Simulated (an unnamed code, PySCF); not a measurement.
# What MP2 cost for C6H3N

C6H3N (SMILES CC#CC#CC#N) has 10 atoms, and is taken here as neutral and with spin multiplicity 1. A run at the MP2/def2-TZVPP level (259 basis functions) finished in 7.5 s in the unnamed code, on 2 threads of an Intel Xeon at 2.7 GHz.

Neighbour distances: C–N 1.16 Å, C–C 1.21 to 1.44 Å, C–H 1.09 Å. NMR calculations, run with PySCF 2.14.0 (with in-house routines). Settings: pcSseg-2 (294 functions); density fitting. Hardware for each run: 1 thread of an AMD EPYC 9R45 (Zen 5).

| Method | Mean C shielding (ppm) | Mean H shielding (ppm) | HOMO–LUMO gap (eV) | Notes |
| --- | --- | --- | --- | --- |
| KT3 | 125.1 | 29.48 | 3.89 |  |
| B97-2 | 119.7 | 29.60 | 5.44 |  |
| PBE0 | 118.3 | 29.50 | 5.72 | also field gradients |
| ωB97X-D | 117.8 | 29.70 | 9.10 |  |

At the same numerical settings on the same kind of machine, ωB97X-D took about as long as KT3. No ratio to KT3 is drawn for PBE0, since the runs differ in settings.

Another geometry was used too. Neighbour distances: C–N 1.17 Å, C–C 1.22 to 1.45 Å, C–H 1.10 Å. Single points, run with the unnamed code. Hardware for each run: 2 threads of an Intel Xeon at 2.7 GHz.

| Method | Basis | Energy (hartree) | Correlation energy (hartree) | Wall time | Notes |
| --- | --- | --- | --- | --- | --- |
| MP2 | def2-TZVPP (259 functions) | −284.47635 | −1.10431 | 7.5 s | 7 frozen orbitals |
| CCSD(T) | def2-SVP (113 functions) | −284.03803 | −0.98441 | 12 s | 7 frozen orbitals |

No cost ratio is given, since the runs differ in settings.

Another geometry was used too. Neighbour distances: C–N 1.15 Å, C–C 1.21 to 1.44 Å, C–H 1.09 Å. Single point, run with the unnamed code. Settings: def2-SVP (113 functions); no search from other starts. r²SCAN-D4 took 1.4 s on 2 threads of an Intel Xeon at 2.7 GHz. Result: energy −284.67487 hartree.

The MP2/def2-TZVPP run was launched with `dft run input.yaml --threads 2 --pin off --max-ram 4350MiB --events-out events.jsonl --progress --plain --runs-dir runs`.

Times are wall-clock times, each measured once on a shared host, where other jobs can slow it. The times of the unnamed code are those of a development build of December 2026. Unless noted, its times include a search for a lower state from other starts. Results belong to these settings; their convergence is not shown here.
